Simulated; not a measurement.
# The cost of calculations on CH5PS

CH5PS has 8 atoms, and is taken here with a charge of −1 and with spin multiplicity 2. A run at the B3LYP/cc-pVDZ level (75 basis functions) needed 4.1 s, on 2 threads of an Arm Neoverse V1.

Neighbour distances: P–S 2.11 Å, C–S 1.81 Å, P–H 1.42 Å, C–H 1.09 Å. Single points, computed with an electronic-structure code. Settings: unrestricted; no search from other starts. Hardware for each run: 2 threads of an Arm Neoverse V1.

| Method | Basis | Energy (hartree) | Wall time | Notes |
| --- | --- | --- | --- | --- |
| PBEsol | cc-pVTZ-DK (168 functions) | −780.76849 | 2.3 s |  |
| PBE-QIDH | STO-3G (28 functions) | −771.01957 | 2.1 s | 11 frozen orbitals; also forces |

No cost ratio is given, since the runs differ in settings.

Another geometry was used too. Neighbour distances: P–S 2.47 Å, C–S 1.78 Å, C–H 1.05 to 1.14 Å. No bond of normal length joins CH3PS, H and H, which come within 1.75 Å. The geometry need not be a minimum. Single point with forces, run with an electronic-structure code. Settings: cc-pVDZ (75 functions); unrestricted. B3LYP took 4.1 s on 2 threads of an Arm Neoverse V1. Result: energy −780.55034 hartree.

The B3LYP/cc-pVDZ run was launched with `dft run in.yaml --threads 2 --pin off --events-out ev --progress --plain --max-ram 4352MiB`.

Each time is the wall time of a single run on a host shared with other jobs, which makes it rough. The times of the program are those of a development build of December 2026. Unless noted, its times include a search for a lower state from other starts. The results hold for the settings shown, and need not be converged.
